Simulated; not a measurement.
Timings for BaZn2P2: PBE, HSE06 and more

The system is a crystal of composition BaZn2P2. A run at the HSE06 level (5 atoms, 6×6×2 k mesh) finished in 33 s, on 4 threads of an Arm Neoverse V1.

Cell: 5 atoms, space group P-3m1, edges of 4.140, 4.140 and 7.442 Å, angles of 90°, 90° and 120°, 22.09 Å³ per atom. Single points with forces and stress, computed with an electronic-structure code. Settings: no spin polarisation.

Method  Basis        k mesh  Gap (eV)  Pressure (GPa)  Largest force (eV/Å)  Wall time  Hardware                    Notes
PBE     PAW, 420 eV  6×6×2   0.62      1.0             0.164                 1.2 s      4 threads, Arm Neoverse V1
r²SCAN  PAW, 500 eV  6×6×4   0.87      0.0             0.004                 7.9 s      2 threads, Arm Neoverse V1
HSE06   PAW, 420 eV  6×6×2   1.21      0.8             0.200                 33 s       4 threads, Arm Neoverse V1  also fields on a grid

No ratio to PBE is drawn for r²SCAN or HSE06, since the runs differ in hardware or settings. The gap is 0.59 eV wider with HSE06 than with PBE.

Starting cell: 5 atoms, space group P-3m1, edges of 4.141, 4.141 and 7.437 Å, angles of 90°, 90° and 120°, 22.08 Å³ per atom. Relaxation of cell and atoms, computed with an electronic-structure code. Settings: plane waves to 500 eV with PAW; a 12×12×4 k mesh; no spin polarisation. r²SCAN took 2.0 min on 1 thread of an Arm Neoverse V1. Result: relaxed volume 22.09 Å³/atom, gap 0.86 eV.

The HSE06 run was launched with:
    dft run input.yaml --threads 4 --pin off --max-ram 4608MiB --backend cpu --events-out ev --progress --plain --runs-dir out

Each time is the wall time of a single run on a host shared with other jobs, which makes it rough. The program was a development build of December 2026, and later builds may differ in speed. Gaps are read on the k mesh, which can miss the band edges. Results belong to these settings; their convergence is not shown here.
